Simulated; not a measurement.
# GeN at 15 levels of theory: results, times and hardware

GeN has 2 atoms, and is taken here as neutral and with spin multiplicity 4, which need not be its ground state. A run at the CCSDT(Q)/aug-cc-pVDZ level (59 basis functions) finished in 30 s, on 1 thread of an Intel Xeon 6975P-C (Granite Rapids). Every run below took under a minute.

Neighbour distances: Ge–N 1.82 Å. Single points, computed with an electronic-structure code.

| Method | Basis | Energy (hartree) | Correlation energy (hartree) | Wall time | Hardware | Notes |
| --- | --- | --- | --- | --- | --- | --- |
| LDA | aug-cc-pVDZ (59 functions) | −2127.91173 | – | 2.2 s | 1 thread, Intel Xeon 6975P-C (Granite Rapids) | unrestricted |
| PBE | aug-cc-pVDZ (59 functions) | −2131.15702 | – | 4.6 s | 1 thread, Intel Xeon 6975P-C (Granite Rapids) | unrestricted |
| r²SCAN | aug-cc-pVDZ (59 functions) | −2131.49194 | – | 21 s | 1 thread, Intel Xeon 6975P-C (Granite Rapids) | unrestricted |
| HF | aug-cc-pVDZ (59 functions) | −2129.67323 | – | 3.7 s | 1 thread, Intel Xeon 6975P-C (Granite Rapids) | unrestricted |
| B3LYP | aug-cc-pVDZ (59 functions) | −2131.58170 | – | 8.0 s | 1 thread, Intel Xeon 6975P-C (Granite Rapids) | unrestricted |
| PBE0 | aug-cc-pVDZ (59 functions) | −2131.21138 | – | 3.6 s | 1 thread, Intel Xeon 6975P-C (Granite Rapids) | unrestricted |
| ωB97M-V | aug-cc-pVDZ (59 functions) | −2131.40950 | – | 14 s | 1 thread, Intel Xeon 6975P-C (Granite Rapids) | unrestricted |
| B2PLYP | aug-cc-pVDZ (59 functions) | −2131.07303 | – | 6.0 s | 1 thread, Intel Xeon 6975P-C (Granite Rapids) | 15 frozen orbitals; unrestricted |
| RPA@PBE | aug-cc-pVDZ (59 functions) | −2129.95270 | −0.34068 | 8.0 s | 1 thread, Intel Xeon 6975P-C (Granite Rapids) | 15 frozen orbitals; unrestricted |
| MRCISD+Q(3,5) | cc-pVDZ (41 functions) | −2129.84350 | – | 6.0 s | 1 thread, Intel Xeon 6975P-C (Granite Rapids) | frozen core; restricted open-shell |
| CCSD | aug-cc-pVDZ (59 functions) | −2129.87670 | −0.20347 | 13 s | 1 thread, Intel Xeon 6975P-C (Granite Rapids) | 10 frozen orbitals; unrestricted |
| CCSD(T) | aug-cc-pVDZ (59 functions) | −2129.86269 | −0.18946 | 11 s | 1 thread, Intel Xeon 6975P-C (Granite Rapids) | 15 frozen orbitals; unrestricted |
| CCSD(T) | aug-cc-pVTZ (105 functions) | −2129.98366 | −0.22860 | 26 s | 1 × NVIDIA H100 + 2 threads, AMD EPYC 7R13 (Zen 3) | 15 frozen orbitals; unrestricted; also forces |
| CCSDT(Q) | aug-cc-pVDZ (59 functions) | −2129.86414 | −0.19090 | 30 s | 1 thread, Intel Xeon 6975P-C (Granite Rapids) | 15 frozen orbitals; unrestricted |

No ratio to PBE/aug-cc-pVDZ is drawn for the higher levels, because of different hardware or settings or searches for a lower state. CCSDT(Q)/aug-cc-pVDZ lies 1.45 millihartree below CCSD(T)/aug-cc-pVDZ. A busy host probably lengthened the run of CCSD(T)/aug-cc-pVTZ.

Another geometry was used too. Neighbour distances: Ge–N 1.74 Å. Single points, computed with an electronic-structure code.

| Method | Basis | Energy (hartree) | Correlation energy (hartree) | Wall time | Hardware | Notes |
| --- | --- | --- | --- | --- | --- | --- |
| PBE | cc-pVTZ (73 functions) | −2131.22888 | – | 9.0 s | 1 thread, AMD EPYC 7R43 (Zen 3) | unrestricted |
| MP2 | aug-cc-pVDZ (59 functions) | −2129.82832 | −0.18073 | 18 s | 1 thread, AMD EPYC 7R43 (Zen 3) | 10 frozen orbitals; restricted open-shell |
| full CI | cc-pVDZ (41 functions) | −2129.84819 | – | 57 s | 1 × NVIDIA H100 + 5 threads, AMD EPYC 7R13 (Zen 3) | 15 frozen orbitals; restricted open-shell |

No ratio to PBE/cc-pVTZ is drawn for MP2/aug-cc-pVDZ or full CI/cc-pVDZ, since the runs differ in hardware or settings.

The CCSDT(Q)/aug-cc-pVDZ run was launched with `dft run in.yaml --threads 1 --pin off --events-out ev --progress --plain --max-ram 2393MiB`.

Each time is the wall time of a single run on a host shared with other jobs, which makes it rough. Other jobs may have used the GPU too. The program was a development build of December 2026, and later builds may differ in speed. Unless noted, its times include a search for a lower state from other starts. The results hold for the settings shown, and need not be converged.
